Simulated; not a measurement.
# What PBE and CCSD(T) cost for CClFInN

CClFInN has 5 atoms, and is taken here with a charge of −1 and with spin multiplicity 2. A run at the CCSD(T)/def2-SVP level (86 basis functions) finished in 43 s, on 1 thread of an Arm Neoverse V1. Every run below took under a minute.

Neighbour distances: In–Cl 2.46 Å, In–F 2.01 Å, In–C 2.25 Å, C–N 1.17 Å. Single points, computed with an electronic-structure code. Settings: def2-SVP (86 functions); unrestricted; core potential. Hardware for each run: 1 thread of an Arm Neoverse V1.

| Method | Energy (hartree) | Correlation energy (hartree) | Wall time | Notes |
| --- | --- | --- | --- | --- |
| BLYP | −842.79053 | – | 3.9 s |  |
| PBE | −842.47842 | – | 3.6 s |  |
| r²SCAN | −842.82177 | – | 9.9 s |  |
| HF | −840.30717 | – | 4.2 s |  |
| B3LYP | −842.94838 | – | 5.4 s |  |
| PBE0-D4 | −842.51809 | – | 6.0 s |  |
| ωB97M-V | −842.75105 | – | 25 s |  |
| B2PLYP | −842.28987 | – | 7.8 s | 12 frozen orbitals |
| MP2 | −840.97429 | −0.66712 | 3.9 s | 12 frozen orbitals |
| RPA@PBE | −841.26987 | −1.02741 | 6.0 s | 12 frozen orbitals |
| CCSD(T) | −841.01554 | −0.70837 | 43 s | 12 frozen orbitals |

No ratio to PBE is drawn for the higher levels, because of different settings or searches for a lower state. MP2 gives 94 % of the correlation energy of CCSD(T).

The CCSD(T) run was launched with `dft run in.yaml --threads 1 --pin off --max-ram 3480MiB --events-out events.jsonl --progress --plain --runs-dir runs`.

Times are wall-clock times, each measured once on a shared host, where other jobs can slow it. The times of the program are those of a development build of December 2026. Unless noted, its times include a search for a lower state from other starts. Results belong to these settings; their convergence is not shown here.
